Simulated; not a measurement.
# C6H4N2Se: results and run times by method

C6H4N2Se (SMILES C#CC=Cc1nc[se]n1) has 13 atoms, and is taken here as neutral and with spin multiplicity 1. A run at the r²SCAN-D4/def2-SVP level (164 basis functions) needed 2.2 s, on 2 threads of an Intel Xeon 6975P-C (Granite Rapids).

Neighbour distances include: N–Se 1.77 Å, C–Se 1.88 Å, C–N 1.28 to 1.36 Å, C–C 1.20 to 1.44 Å. Single points, computed with an electronic-structure code. Each one ran with 2 threads of an Intel Xeon 6975P-C (Granite Rapids).
- r²SCAN-D4 (def2-SVP, 164 functions; no search from other starts): 2.2 s; energy −2741.25015 hartree, HOMO–LUMO gap 3.18 eV
- HF (STO-3G, 62 functions): 0.40 s; energy −2707.63161 hartree

No ratio is drawn from the two times, since the runs differ in settings.

The r²SCAN-D4/def2-SVP run was launched with `dft run input.yaml --threads 2 --pin off --max-ram 5220MiB --events-out events.jsonl --progress --plain --runs-dir runs`.

Times are wall-clock times, each measured once on a host shared with other jobs, which makes it rough. The program was a development build of December 2026, and later builds may differ in speed. Unless noted, its times include a search for a lower state from other starts. Results belong to these settings; their convergence is not shown here.
